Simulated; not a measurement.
# The cost of calculations on CH8GeO2Si

CH8GeO2Si (SMILES O[SiH](O)[CH2][GeH3]) has 13 atoms, and is taken here as neutral and with spin multiplicity 1. A run at the CCSD(T)/def2-TZVPP level (295 basis functions) finished in 4.4 s, on one NVIDIA H100 GPU and 2 threads of an AMD EPYC 7R13 (Zen 3). Every run below took under ten seconds.

Neighbour distances include: Ge–C 1.96 Å, Si–O 1.65 Å, Si–C 1.85 Å, Ge–H 1.54 Å. Single points, computed with an electronic-structure code. Hardware for each run: one NVIDIA H100 GPU and 2 threads of an AMD EPYC 7R13 (Zen 3).

| Method | Basis | Energy (hartree) | Correlation energy (hartree) | HOMO–LUMO gap (eV) | Dipole (D) | Wall time | Notes |
| --- | --- | --- | --- | --- | --- | --- | --- |
| PBE-D4 | def2-TZVPP (295 functions) | −2559.38302 | – | 6.66 | 1.38 | 2.1 s | also forces |
| r²SCAN-D4 | def2-TZVPP (295 functions) | −2559.93785 | – | 7.59 | 1.40 | 2.3 s | also forces |
| PBE0-D4 | def2-TZVPP (295 functions) | −2559.47884 | – | 8.88 | – | 2.2 s |  |
| ωB97M-V | def2-TZVPP (295 functions) | −2559.85501 | – | 12.53 | 1.35 | 3.2 s | also forces |
| ωB97X-V | def2-TZVPP (295 functions) | −2559.77227 | – | 13.12 | – | 2.6 s |  |
| B2PLYP | def2-TZVPP (295 functions) | −2559.44328 | – | – | – | 2.4 s | 17 frozen orbitals |
| MP2 | def2-QZVPP (570 functions) | −2558.19590 | −1.37035 | – | – | 4.5 s | 17 frozen orbitals |
| CCSD(T) | def2-TZVPP (295 functions) | −2557.88624 | −1.12157 | – | – | 4.4 s | 17 frozen orbitals |

No ratio to PBE-D4/def2-TZVPP is drawn for the higher levels, because of different settings or a GPU on a shared host.

The CCSD(T)/def2-TZVPP run was launched with `dft run in.yaml --threads 2 --pin off --events-out ev --progress --plain --max-ram 22528MiB --backend cuda --devices 0, --max-vram 18GiB`.

Each time is the wall time of a single run on a host shared with other jobs, which makes it rough. Other jobs may have used the GPU too. The times of the program are those of a development build of December 2026. Unless noted, its times include a search for a lower state from other starts. The results hold for the settings shown, and need not be converged.
